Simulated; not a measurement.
# C4H4BrFO: results and run times by method

C4H4BrFO (SMILES FC1OCC=C1Br) has 11 atoms, and is taken here as neutral and with spin multiplicity 1. A run at the CCSD(T)/def2-SVP level (136 basis functions) took 37 s, on 4 threads of an Arm Neoverse V1. Every run below took under a minute.

Neighbour distances include: C–Br 1.86 Å, C–F 1.37 Å, C–O 1.38 to 1.42 Å, C–C 1.33 to 1.51 Å. Single points, run with an electronic-structure code. Each run used 4 threads of an Arm Neoverse V1.

| Method | Basis | Energy (hartree) | Correlation energy (hartree) | Wall time | Notes |
| --- | --- | --- | --- | --- | --- |
| MP2 | def2-TZVPP (290 functions) | −2902.00990 | −1.39205 | 12 s | 15 frozen orbitals |
| CCSD(T) | def2-SVP (136 functions) | −2901.10028 | −1.18741 | 37 s | 15 frozen orbitals |

No cost ratio is given, since the runs differ in settings.

Another geometry was used too. Neighbour distances include: C–Br 1.87 Å, C–F 1.39 Å, C–O 1.37 to 1.43 Å, C–C 1.33 to 1.51 Å. Single point, computed with an electronic-structure code. Settings: def2-SVP (136 functions); no search from other starts. r²SCAN-D4 took 2.3 s on 4 threads of an Arm Neoverse V1. Result: energy −2903.28417 hartree.

The CCSD(T)/def2-SVP run was launched with `dft run input.yaml --threads 4 --pin off --max-ram 7830MiB --events-out events.jsonl --progress --plain --runs-dir runs`.

Each time is the wall time of a single run on a host shared with other jobs, which makes it rough. The program was a development build of December 2026, and later builds may differ in speed. Unless noted, its times include a search for a lower state from other starts. Results belong to these settings; their convergence is not shown here.
